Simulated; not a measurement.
# How long does r²SCAN take for SnSiNH2F?

SnSiNH2F (SMILES N=[Si](F)[SnH]) has 6 atoms, and is taken here as neutral and with spin multiplicity 1. A run at the r²SCAN-D4/def2-SVP level (82 basis functions) finished in 1.5 s, on 2 threads of an AMD EPYC 7R43 (Zen 3). Every run below took under ten seconds.

Neighbour distances include: Sn–Si 2.56 Å, Si–F 1.64 Å, Si–N 1.62 Å, Sn–H 1.82 Å. Single points, computed with an electronic-structure code. Each run used 2 threads of an AMD EPYC 7R43 (Zen 3).

| Method | Basis | Energy (hartree) | HOMO–LUMO gap (eV) | Wall time | Notes |
| --- | --- | --- | --- | --- | --- |
| r²SCAN-D4 | def2-SVP (82 functions) | −659.36468 | 1.92 | 1.5 s | no search from other starts; core potential |
| HF | STO-3G (48 functions) | −6401.72923 | – | 0.63 s |  |

No cost ratio is given, since the runs differ in settings.

The r²SCAN-D4/def2-SVP run was launched with `dft run input.yaml --threads 2 --pin off --max-ram 4350MiB --events-out events.jsonl --progress --plain --runs-dir runs`.

Each time is the wall time of a single run on a shared host, where other jobs can slow it. The program was a development build of December 2026, and later builds may differ in speed. Unless noted, its times include a search for a lower state from other starts. The results hold for the settings shown, and need not be converged.
